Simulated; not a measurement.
# What PBEsol and HSE06 cost for SrSnN2

The system is a crystal of composition SrSnN2. A run at the HSE06 level (4 atoms, 6×6×2 k mesh) needed 21 s, on 4 threads of an Arm Neoverse V1. Every run below took under a minute.

Cell: 4 atoms, space group P3m1, edges of 3.644, 3.644 and 6.478 Å, angles of 90°, 90° and 120°, 18.62 Å³ per atom. Single points with forces and stress, computed with an electronic-structure code. Settings: plane waves to 420 eV with PAW; no spin polarisation. Each one ran with 4 threads of an Arm Neoverse V1.
- PBEsol (6×6×4 mesh): 1.8 s; no gap, pressure −0.8 GPa, largest force 0.340 eV/Å
- HSE06 (6×6×2 mesh): 21 s; no gap, pressure −1.1 GPa, largest force 0.162 eV/Å

No cost ratio is given, since the runs differ in settings.

The HSE06 run was launched with `dft run input.yaml --threads 4 --pin off --max-ram 3686MiB --backend cpu --events-out ev --progress --plain --runs-dir out`.

Times are wall-clock times, each measured once on a shared host, where other jobs can slow it. The times of the program are those of a development build of December 2026. The 6×6×2 mesh is coarse, and a denser one would cost more. Results belong to these settings; their convergence is not shown here.
